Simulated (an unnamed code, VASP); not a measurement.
# NaTl2F3: results and run times by method

The system is a crystal of composition NaTl2F3. A relaxation of cell and atoms at the r²SCAN+rVV10 level (6 atoms, 4×4×6 k mesh) finished in 65 s in the unnamed code, on 2 threads of an AMD EPYC 7R13 (Zen 3).

Starting cell: 6 atoms, space group Cmmm, edges of 5.832, 5.832 and 4.356 Å, angles of 90°, 90° and 114.4°, 22.48 Å³ per atom. Relaxation of cell and atoms, computed with the unnamed code. Settings: plane waves to 500 eV with PAW; a 4×4×6 k mesh; no spin polarisation. r²SCAN+rVV10 took 65 s on 2 threads of an AMD EPYC 7R13 (Zen 3). Result: relaxed volume 22.01 Å³/atom, gap 0.65 eV.

The cell is the same as at the start above. Single point with forces and stress, run with VASP 6.6.1. Settings: plane waves to 600 eV with PAW (F, Na_pv, Tl_d); a 4×4×6 k mesh; no spin polarisation; PBEsol. Result: gap 0.54 eV, pressure −0.1 GPa, largest force 0.048 eV/Å.

The r²SCAN+rVV10 run was launched with `dft run input.yaml --threads 2 --pin off --max-ram 20275MiB --backend cpu --events-out ev --progress --plain --runs-dir out`.

Each time is the wall time of a single run on a host shared with other jobs, which makes it rough. The times of the unnamed code are those of a development build of December 2026. Gaps are read on the k mesh, which can miss the band edges. The results hold for the settings shown, and need not be converged.
